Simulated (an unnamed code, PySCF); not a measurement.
How long does G₀W₀@B97-D take for F2?

F2 has 2 atoms, and is taken here as neutral and with spin multiplicity 1. A run at the G₀W₀@B97-D/ANO-pVDZ level (28 basis functions) finished in 24 s in PySCF, on 1 thread of an AMD EPYC (Zen 3).

No bond of normal length joins F and F, which come within 1.50 Å. Single points, run with the unnamed code. Settings: def2-QZVPP. Each one ran with 2 threads of an Arm Neoverse N1.

Method     Energy (hartree)  Correlation energy (hartree)  Notes
PBE-D4     −199.43044        –
r²SCAN-D4  −199.52119        –
B3LYP-D4   −199.60425        –
PBE0-D4    −199.40910        –
CCSD(T)    −199.35714        −0.60061                      2 frozen orbitals

Another geometry was used too. No bond of normal length joins F and F, which come within 1.52 Å. Single point, run with PySCF 2.14.0. Settings: ANO-pVDZ (28 functions); density fitting with aug-cc-pvtz-jkfit. G₀W₀@B97-D took 24 s on 1 thread of an AMD EPYC (Zen 3). Result: HOMO–LUMO gap 14.21 eV.

The GW gap is that between quasiparticle levels.

The G₀W₀@B97-D/ANO-pVDZ run was launched with:
    OMP_NUM_THREADS=1 python input.py

Each time is the wall time of a single run on a host shared with other jobs, which makes it rough. Results belong to these settings; their convergence is not shown here.
